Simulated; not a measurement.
# The cost of calculations on C7H5N

C7H5N (SMILES N#Cc1ccccc1) has 13 atoms, and is taken here as neutral and with spin multiplicity 3, which need not be its ground state. A run at the B3LYP-D4/def2-TZVP level (278 basis functions) took 67 s, on 4 threads of an Arm Neoverse N1.

Neighbour distances: C–N 1.15 Å, C–C 1.39 to 1.43 Å, C–H 1.08 Å. Single point with forces, run with an electronic-structure code. Settings: def2-TZVP (278 functions); unrestricted. B3LYP-D4 took 67 s on 4 threads of an Arm Neoverse N1. Result: energy −324.49217 hartree, dipole 4.55 D.

Another geometry was used too. Neighbour distances: C–N 1.15 Å, C–C 1.38 to 1.41 Å, C–H 1.08 Å. Single point, run with an electronic-structure code. Settings: def2-SVP (137 functions); unrestricted; no search from other starts. r²SCAN-D4 took 9.9 s on 4 threads of an Arm Neoverse N1. Result: energy −323.92174 hartree.

The B3LYP-D4/def2-TZVP run was launched with `dft run input.yaml --threads 4 --pin off --max-ram 11264MiB --backend cpu --events-out ev --progress --plain --runs-dir out`.

Each time is the wall time of a single run on a shared host, where other jobs can slow it. The program was a development build of December 2026, and later builds may differ in speed. Unless noted, its times include a search for a lower state from other starts. Results belong to these settings; their convergence is not shown here.
